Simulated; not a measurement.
# CH4OZn: results and run times by method

CH4OZn (SMILES C[O][ZnH]) has 7 atoms, and is taken here as neutral and with spin multiplicity 1. A run at the CCSD(T)/def2-QZVPP level (334 basis functions) needed 16 s, on one NVIDIA H100 GPU and 2 threads of an AMD EPYC 7R13 (Zen 3). Every run below took under a minute.

Neighbour distances: Zn–O 1.77 Å, C–O 1.40 Å, Zn–H 1.51 Å, C–H 1.10 Å. Single points, run with an electronic-structure code.

| Method | Basis | Energy (hartree) | Correlation energy (hartree) | HOMO–LUMO gap (eV) | Dipole (D) | Wall time | Hardware | Notes |
| --- | --- | --- | --- | --- | --- | --- | --- | --- |
| LDA | def2-TZVPP (182 functions) | −1891.34799 | – | 4.65 | – | 1.0 s | 2 threads, AMD EPYC 7R13 (Zen 3) |  |
| BLYP-D4 | def2-TZVPP (182 functions) | −1895.22885 | – | 4.62 | – | 1.4 s | 2 threads, AMD EPYC 7R13 (Zen 3) |  |
| B97M-V | def2-TZVPP (182 functions) | −1894.78970 | – | 5.11 | – | 6.5 s | 2 threads, AMD EPYC 7R13 (Zen 3) |  |
| r²SCAN-D4 | def2-TZVPP (182 functions) | −1895.09180 | – | 5.34 | 1.04 | 3.1 s | 2 threads, AMD EPYC 7R13 (Zen 3) | also forces |
| HSE06-D4 | def2-TZVPP (182 functions) | −1894.78036 | – | 6.12 | – | 2.0 s | 2 threads, AMD EPYC 7R13 (Zen 3) |  |
| LC-ωPBE | def2-TZVPP (182 functions) | −1894.87303 | – | 11.55 | – | 1.7 s | 2 threads, AMD EPYC 7R13 (Zen 3) |  |
| PBE0-D4 | def2-TZVPP (182 functions) | −1894.78824 | – | 6.89 | – | 2.0 s | 2 threads, AMD EPYC 7R13 (Zen 3) |  |
| B2PLYP | def2-TZVPP (182 functions) | −1894.80095 | – | – | – | 3.6 s | 2 threads, AMD EPYC 7R13 (Zen 3) | 11 frozen orbitals |
| RPA@PBE | def2-TZVPP (182 functions) | −1894.15831 | −1.32961 | – | – | 4.1 s | 2 threads, AMD EPYC 7R13 (Zen 3) | 11 frozen orbitals |
| CCSD(T) | def2-TZVPP (182 functions) | −1893.82696 | −0.93356 | – | – | 5.5 s | 1 × NVIDIA H100 + 2 threads, AMD EPYC 7R13 (Zen 3) | 11 frozen orbitals |
| CCSD(T) | def2-QZVPP (334 functions) | −1893.93912 | −0.99767 | – | – | 16 s | 1 × NVIDIA H100 + 2 threads, AMD EPYC 7R13 (Zen 3) | 11 frozen orbitals |

At the same numerical settings on the same kind of machine, B97M-V/def2-TZVPP took about 4.6 times as long as BLYP-D4/def2-TZVPP, PBE0-D4/def2-TZVPP about 1.4 times and B2PLYP/def2-TZVPP about 2.6 times. No ratio to BLYP-D4/def2-TZVPP is drawn for some of the others, because of different hardware or settings or possibly different loads on the hosts.

The CCSD(T)/def2-QZVPP run was launched with `dft run in.yaml --threads 2 --pin off --events-out ev --progress --plain --max-ram 22528MiB --backend cuda --devices 0, --max-vram 18GiB`.

Times are wall-clock times, each measured once on a shared host, where other jobs can slow it. Other jobs may have used the GPU too. The times of the program are those of a development build of December 2026. Unless noted, its times include a search for a lower state from other starts. Results belong to these settings; their convergence is not shown here.
